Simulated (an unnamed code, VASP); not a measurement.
The cost of calculations on InGa3As4

The system is a crystal of composition InGa3As4. A run at the HSE06 level (8 atoms, 6×6×4 k mesh) finished in 5.9 min in the unnamed code, on 8 threads of an Intel Xeon Platinum 8488C (Sapphire Rapids).

Cell: 8 atoms, space group Cm, edges of 4.072, 7.062 and 7.074 Å, angles of 99.5°, 90° and 106.8°, 23.98 Å³ per atom. Single points with forces and stress, run with the unnamed code. Settings: no spin polarisation.

Method  Basis                         k mesh   Gap (eV)  Pressure (GPa)  Largest force (eV/Å)  Wall time  Hardware                                                Notes
PBEsol  PAW (an earlier set), 420 eV  6×6×4    none      0.0             0.005                 19 s       3 threads, Intel Xeon at 2.3 GHz
r²SCAN  PAW (an earlier set), 500 eV  10×10×6  0.53      0.4             0.030                 57 s       4 threads, Intel Xeon 6975P-C (Granite Rapids)
HSE06   PAW (an earlier set), 420 eV  6×6×4    0.89      0.8             0.039                 5.9 min    8 threads, Intel Xeon Platinum 8488C (Sapphire Rapids)  also bands on a path

No ratio to PBEsol is drawn for r²SCAN or HSE06, since the runs differ in hardware and settings. HSE06 gives a gap of 0.89 eV where PBEsol gives none.

Starting cell: 8 atoms, space group Cm, edges of 4.069, 7.047 and 7.047 Å, angles of 99.6°, 90° and 106.8°, 23.82 Å³ per atom. Relaxations of cell and atoms, run with VASP 6.6.1. Settings: a 6×6×4 k mesh; no spin polarisation.

Method  Basis                         Relaxed volume (Å³/atom)  Gap (eV)
PBE     PAW (As, Ga_d, In_d), 500 eV  25.18                     0.05
r²SCAN  PAW (As, Ga_d, In_d), 550 eV  24.13                     0.47

The HSE06 run was launched with:
    dft run input.yaml --threads 8 --pin off --max-ram 22528MiB --backend cpu --events-out ev --progress --plain --runs-dir out

Each time is the wall time of a single run on a shared host, where other jobs can slow it. The times of the unnamed code are those of a development build of December 2026. Gaps are read on the k mesh, which can miss the band edges. The results hold for the settings shown, and need not be converged.
